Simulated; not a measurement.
# Timings for C2HOS: PBE, CCSD(T) and more

C2HOS has 5 atoms, and is taken here as neutral and with spin multiplicity 2. A run at the CCSD(T)/def2-TZVPP level (149 basis functions) needed 65 s, on 2 threads of an Arm Neoverse V2. Every run below took under five minutes.

Neighbour distances include: S–O 1.76 Å, C–S 1.76 Å, C–O 1.33 Å, C–C 1.28 Å. Single points, computed with an electronic-structure code. Settings: def2-TZVPP (149 functions); unrestricted. Each run used 2 threads of an Arm Neoverse V2.
- PBE-D4: 3.3 s; energy −549.79189 hartree
- r²SCAN-D4: 6.0 s; energy −550.01861 hartree
- B3LYP-D4: 3.0 s; energy −550.14329 hartree
- PBE0-D4: 3.2 s; energy −549.81318 hartree
- ωB97M-V: 11 s; energy −550.05158 hartree
- CCSD(T) (8 frozen orbitals): 65 s; energy −549.34510 hartree, correlation energy −0.73978 hartree

No ratio to PBE-D4 is drawn for the higher levels, because of different settings or searches for a lower state. ⟨S²⟩ of the unrestricted determinant reaches 0.93, against 0.75 for a pure spin state.

The CCSD(T) run was launched with `dft run in.yaml --threads 2 --pin off --events-out ev --progress --plain --max-ram 4352MiB`.

Each time is the wall time of a single run on a shared host, where other jobs can slow it. The times of the program are those of a development build of December 2026. Unless noted, its times include a search for a lower state from other starts. Results belong to these settings; their convergence is not shown here.
